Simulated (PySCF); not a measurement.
# C6H7ClOSi at 2 levels of theory: results, times and hardware

C6H7ClOSi (SMILES Cl[SiH2]Oc1ccccc1) has 16 atoms, and is taken here as neutral and with spin multiplicity 1. An NMR calculation at the PBE0/pcSseg-1 level (202 basis functions) finished in 30 s in PySCF, on 1 thread of an Arm Neoverse V1. Every run below took under a minute.

Neighbour distances include: Si–Cl 2.06 Å, Si–O 1.66 Å, C–O 1.36 Å, C–C 1.39 to 1.40 Å. TDDFT calculation with polarisability, run with PySCF 2.14.0 (with in-house routines). Settings: def2-SVPD (250 functions); density fitting; continuum solvent, benzene. CAM-B3LYP (6 singlets) took 58 s on 1 thread of an Arm Neoverse V1. Result: lowest singlet excitation 5.26 eV, HOMO–LUMO gap 8.69 eV.

The geometry is the same as above. NMR calculation, computed with PySCF 2.14.0 (with in-house routines). Settings: pcSseg-1 (202 functions); density fitting; continuum solvent, methanol. PBE0 took 30 s on 1 thread of an Arm Neoverse V1. Result: mean C shielding 49.8 ppm, mean H shielding 24.30 ppm, HOMO–LUMO gap 6.50 eV.

Each time is the wall time of a single run on a host shared with other jobs, which makes it rough. Results belong to these settings; their convergence is not shown here.
